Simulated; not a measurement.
Hf6: results and run times by method

Hf6 has 6 atoms, and is taken here with a charge of −1 and with spin multiplicity 4, which need not be its ground state. A run at the MP2/def2-TZVPD level (258 basis functions) needed 94 s, on 4 threads of an Arm Neoverse V1, building on an earlier run. Every run below took under five minutes.

Neighbour distances: Hf–Hf 2.80 to 3.75 Å. Single points, run with an electronic-structure code. Settings: def2-TZVPD (258 functions); unrestricted; no search from other starts; core potential; started from an earlier run. Hardware for each run: 4 threads of an Arm Neoverse V1.

Method     Energy (hartree)  Correlation energy (hartree)  Wall time  Notes
PBE-D4     −288.07152        –                             21 s
B97M-V     −287.88932        –                             81 s
r²SCAN-D4  −287.98809        –                             2.7 min
B3LYP-D4   −287.92365        –                             52 s
PBE0-D4    −287.78350        –                             2.4 min
MP2        −286.18631        −1.78916                      94 s       no frozen orbitals

No ratio to PBE-D4 is drawn for the higher levels, because of a start from an earlier run. The highest filled level lies above zero in at least one run, where the extra charge is then held only by the finite basis. ⟨S²⟩ of the unrestricted determinant reaches 8.97, against 3.75 for a pure spin state.

The MP2 run was launched with:
    dft run in.yaml --threads 4 --pin off --events-out ev --progress --plain --max-ram 4787MiB

Each time is the wall time of a single run on a host shared with other jobs, which makes it rough. The times of the program are those of a development build of December 2026. Results belong to these settings; their convergence is not shown here.
